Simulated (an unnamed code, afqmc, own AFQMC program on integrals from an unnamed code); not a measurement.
Timings for Se2: PBE, CCSD(T) and more

Se2 has 2 atoms, and is taken here with a charge of +1 and with spin multiplicity 2. A run at the CCSD(T)/def2-QZVPP level (178 basis functions) finished in 4.0 min in the unnamed code, on 1 thread of an Arm Neoverse V1.

Neighbour distances: Se–Se 2.09 Å. Single points, run with the unnamed code. Each run used 1 thread of an Arm Neoverse V1.

Method    Basis                       Energy (hartree)  Correlation energy (hartree)  Wall time  Notes
BLYP      def2-QZVPP (178 functions)  −4802.98561       –                             12 s       unrestricted
PBE       def2-QZVPP (178 functions)  −4802.17938       –                             10 s       unrestricted
B97M-V    def2-QZVPP (178 functions)  −4802.00057       –                             31 s       unrestricted
r²SCAN    def2-QZVPP (178 functions)  −4802.85956       –                             19 s       unrestricted
HF        def2-QZVPP (178 functions)  −4799.48905       –                             42 s       unrestricted
B3LYP     def2-QZVPP (178 functions)  −4802.95565       –                             18 s       unrestricted
PBE0      def2-QZVPP (178 functions)  −4802.31314       –                             26 s       unrestricted
ωB97M-V   def2-QZVPP (178 functions)  −4802.60780       –                             85 s       unrestricted
B2PLYP    def2-QZVPP (178 functions)  −4802.06008       –                             63 s       28 frozen orbitals; unrestricted
CCSD(T)   def2-QZVPP (178 functions)  −4799.81010       −0.32099                      4.0 min    28 frozen orbitals; unrestricted
CCSDT(Q)  cc-pVDZ (54 functions)      −4799.56307       −0.25774                      22 s       28 frozen orbitals; restricted open-shell

No ratio to PBE/def2-QZVPP is drawn for the higher levels, because of different settings or searches for a lower state. ⟨S²⟩ of the unrestricted determinant reaches 1.38, against 0.75 for a pure spin state. The T1 diagnostic reaches 0.087, so coupled cluster is less dependable here than usual.

The geometry is the same as above. Single point, run with afqmc (an in-house AFQMC program). Settings: cc-pVDZ (54 functions); unrestricted; 11 correlated electrons; integrals made beforehand. AFQMC/HF (phaseless, with the HF trial state; statistical error 1.61 millihartree) result: energy −4799.55886 hartree.

The CCSD(T)/def2-QZVPP run was launched with:
    dft run in.yaml --threads 1 --pin off --events-out ev --progress --plain --max-ram 1843MiB

Times are wall-clock times, each measured once on a host shared with other jobs, which makes it rough. The times of the unnamed code are those of a development build of December 2026. Unless noted, its times include a search for a lower state from other starts. The results hold for the settings shown, and need not be converged.
